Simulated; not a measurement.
# The cost of calculations on ZnAlSiH3OF2

ZnAlSiH3OF2 (SMILES [F][Al]([F])[Zn][O][SiH3]) has 9 atoms, and is taken here as neutral and with spin multiplicity 1. A run at the CCSD(T)/def2-TZVPP level (283 basis functions) took 3.3 s, on one NVIDIA H100 GPU and 2 threads of an AMD EPYC 7R13 (Zen 3).

Neighbour distances include: Zn–Al 2.42 Å, Zn–O 1.77 Å, Al–F 1.64 Å, Si–O 1.62 Å. Single points, run with an electronic-structure code. Each run used one NVIDIA H100 GPU and 2 threads of an AMD EPYC 7R13 (Zen 3).

| Method | Basis | Energy (hartree) | Correlation energy (hartree) | HOMO–LUMO gap (eV) | Dipole (D) | Wall time | Notes |
| --- | --- | --- | --- | --- | --- | --- | --- |
| LDA | def2-TZVPP (283 functions) | −2581.48405 | – | 3.92 | – | 1.8 s |  |
| BLYP-D4 | def2-TZVPP (283 functions) | −2588.48625 | – | 4.02 | – | 1.8 s |  |
| B97M-V | def2-TZVPP (283 functions) | −2587.82173 | – | 4.43 | – | 2.1 s |  |
| r²SCAN-D4 | def2-TZVPP (283 functions) | −2588.22426 | – | 4.48 | 0.29 | 2.4 s | also forces |
| HSE06-D4 | def2-TZVPP (283 functions) | −2587.62398 | – | 5.31 | – | 1.8 s |  |
| LC-ωPBE | def2-TZVPP (283 functions) | −2587.84761 | – | 10.82 | – | 1.8 s |  |
| PBE0-D4 | def2-TZVPP (283 functions) | −2587.65002 | – | 6.08 | – | 1.7 s |  |
| PBE-QIDH | def2-TZVPP (283 functions) | −2587.19845 | – | – | – | 2.1 s | 22 frozen orbitals |
| MP2 | def2-QZVPP (501 functions) | −2586.15496 | −1.55403 | – | – | 3.2 s | 22 frozen orbitals |
| RPA@PBE | def2-TZVPP (283 functions) | −2586.50637 | −2.08869 | – | – | 2.7 s | 22 frozen orbitals |
| CCSD(T) | def2-TZVPP (283 functions) | −2585.97972 | −1.45211 | – | – | 3.3 s | 22 frozen orbitals |

No ratio to LDA/def2-TZVPP is drawn for the higher levels, because of different settings or a GPU on a shared host.

The CCSD(T)/def2-TZVPP run was launched with `dft run in.yaml --threads 2 --pin off --events-out ev --progress --plain --max-ram 22528MiB --backend cuda --devices 0, --max-vram 18GiB`.

Times are wall-clock times, each measured once on a shared host, where other jobs can slow it. Other jobs may have used the GPU too. The times of the program are those of a development build of December 2026. Unless noted, its times include a search for a lower state from other starts. The results hold for the settings shown, and need not be converged.
